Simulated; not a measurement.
Timings for C48H46: PBE, PBE0 and more

C48H46 has 94 atoms, and is taken here with a charge of +1 and with spin multiplicity 2. A run at the PBE0-D4/def2-TZVP level (1764 basis functions) took 93 s, on one NVIDIA H100 GPU and 11 threads of an AMD EPYC 7R13 (Zen 3). Every run below took under five minutes.

Neighbour distances: C–C 1.53 to 1.59 Å, C–H 1.11 to 1.12 Å. Single points, run with an electronic-structure code. Settings: def2-TZVP (1764 functions); unrestricted; no search from other starts; density fitting. Each run used one NVIDIA H100 GPU and 11 threads of an AMD EPYC 7R13 (Zen 3).

Method   Energy (hartree)  Wall time  Notes
LDA      −1840.48261       45 s       started from an earlier run
PBE-D4   −1855.10673       41 s       started from an earlier run
PBE0-D4  −1855.37202       93 s

No ratio to PBE-D4 is drawn for PBE0-D4, since the runs differ in settings.

The PBE0-D4 run was launched with:
    dft run in.yaml --threads 11 --pin off --events-out ev --progress --plain --max-ram 174080MiB --backend cuda --devices 0, --max-vram 75GiB

Each time is the wall time of a single run on a host shared with other jobs, which makes it rough. The program was a development build of December 2026, and later builds may differ in speed. The results hold for the settings shown, and need not be converged.
